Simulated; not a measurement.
# Timings for C6H6FNO: HF and r²SCAN

C6H6FNO (SMILES Cc1c[n+]([O-])ccc1F) has 15 atoms, and is taken here as neutral and with spin multiplicity 1. A run at the r²SCAN-D4/def2-SVP level (156 basis functions) needed 2.1 s, on 4 threads of an Arm Neoverse V1.

Neighbour distances include: C–F 1.35 Å, N–O 1.25 Å, C–N 1.35 to 1.36 Å, C–C 1.37 to 1.49 Å. Single points, computed with an electronic-structure code. Each run used 4 threads of an Arm Neoverse V1.

| Method | Basis | Energy (hartree) | Wall time | Notes |
| --- | --- | --- | --- | --- |
| r²SCAN-D4 | def2-SVP (156 functions) | −461.41953 | 2.1 s | no search from other starts |
| HF | STO-3G (51 functions) | −453.41293 | 0.24 s |  |

No ratio is drawn from the two times, since the runs differ in settings.

The r²SCAN-D4/def2-SVP run was launched with `dft run input.yaml --threads 4 --pin off --max-ram 7830MiB --events-out events.jsonl --progress --plain --runs-dir runs`.

Each time is the wall time of a single run on a host shared with other jobs, which makes it rough. The program was a development build of December 2026, and later builds may differ in speed. Unless noted, its times include a search for a lower state from other starts. The results hold for the settings shown, and need not be converged.
